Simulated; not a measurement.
# FeSi47C48H: results and run times by method

The system is a supercell of composition FeSi47C48H with a charge of −1 per cell. A run at the HSE06 level (97 atoms, 1×1×1 shifted k mesh) finished in 6.3 min, on 8 threads of an Arm Neoverse V2, building on an earlier run. Every run below took under ten minutes.

Cell: 97 atoms, edges of 10.718, 10.718 and 10.129 Å, angles of 90°, 90° and 120°, 10.39 Å³ per atom. Single points with forces, computed with an electronic-structure code. Settings: no spin polarisation. Each run used 8 threads of an Arm Neoverse V2.

| Method | Basis | k mesh | Gap (eV) | Largest force (eV/Å) | Wall time | Notes |
| --- | --- | --- | --- | --- | --- | --- |
| PBE | PAW (an earlier set), 420 eV | 2×2×2 shifted | 0.32 | 0.147 | 49 s | started from an earlier run; also populations and analysis of states |
| r²SCAN | PAW (an earlier set), 500 eV | 1×1×1 shifted | 0.73 | 0.476 | 25 s |  |
| HSE06 | PAW (an earlier set), 420 eV | 1×1×1 shifted | 2.00 | 0.807 | 6.3 min | started from an earlier run; also populations and analysis of states |

No ratio to PBE is drawn for r²SCAN or HSE06, since the runs differ in settings.

The HSE06 run was launched with `dft run input.yaml --threads 8 --pin off --max-ram 19783MiB --backend cpu --events-out ev --progress --plain --runs-dir out`.

Each time is the wall time of a single run on a host shared with other jobs, which makes it rough. The times of the program are those of a development build of December 2026. Gaps lie between the cell's highest filled and lowest empty level on the k mesh. The results hold for the settings shown, and need not be converged.
